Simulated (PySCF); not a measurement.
# BSiAsH8O: results and run times by method

BSiAsH8O has 12 atoms, and is taken here as neutral and with spin multiplicity 1. An NMR calculation at the PBE0/pcSseg-2 level (290 basis functions) finished in 31 s in PySCF, on 1 thread of an Arm Neoverse V2. Every run below took under a minute.

Neighbour distances include: Si–O 1.68 Å, B–O 1.34 Å, As–H 1.52 Å, Si–H 1.49 Å. No bond of normal length joins BSiH5O and AsH3, which come within 3.41 Å. NMR calculations, run with PySCF 2.14.0 (with in-house routines). Settings: pcSseg-2 (290 functions); density fitting. Hardware for each run: 1 thread of an Arm Neoverse V2.
- B97-2: 37 s; mean H shielding 27.21 ppm, HOMO–LUMO gap 6.96 eV
- PBE0: 31 s; mean H shielding 27.02 ppm, HOMO–LUMO gap 7.18 eV
- WP04: 33 s; mean H shielding 27.96 ppm, HOMO–LUMO gap 6.54 eV

Times are wall-clock times, each measured once on a shared host, where other jobs can slow it. Results belong to these settings; their convergence is not shown here.
